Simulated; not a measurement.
# MgCd11Te12: results and run times by method

The system is an interface cell of composition MgCd11Te12. A run at the HSE06 level (24 atoms, 4×3×1 k mesh) needed 43 s, on one NVIDIA GB300 GPU and 8 threads of an Arm Neoverse V2.

Cell: 24 atoms, edges of 4.589, 6.489 and 27.499 Å, angles of 90°. Single point with forces, populations and analysis of states, run with an electronic-structure code. Settings: plane waves to 420 eV with PAW; a 4×3×1 k mesh; no spin polarisation. HSE06 took 43 s on one NVIDIA GB300 GPU and 8 threads of an Arm Neoverse V2. Result: gap 1.72 eV, largest force 0.135 eV/Å.

Another structure of this composition, at the start: 24 atoms, edges of 4.589, 6.489 and 27.500 Å, angles of 90°. Relaxation of the atoms and part of the cell, run with an electronic-structure code. Further output: populations. Settings: plane waves to 420 eV with PAW; a 6×4×1 k mesh; no spin polarisation. PBEsol took 6.2 s on one NVIDIA GB200 GPU and 8 threads of an Arm Neoverse V2. Result: gap 0.74 eV.

The HSE06 run was launched with `dft run in.yaml --threads 8 --pin off --max-ram 118750MiB --runs-dir r --events-out ev --progress --plain --backend cuda --devices 0,`.

Times are wall-clock times, each measured once on a host shared with other jobs, which makes it rough. Other jobs may have used the GPU too. The times of the program are those of a development build of December 2026. Gaps lie between the cell's highest filled and lowest empty level on the k mesh. Results belong to these settings; their convergence is not shown here.
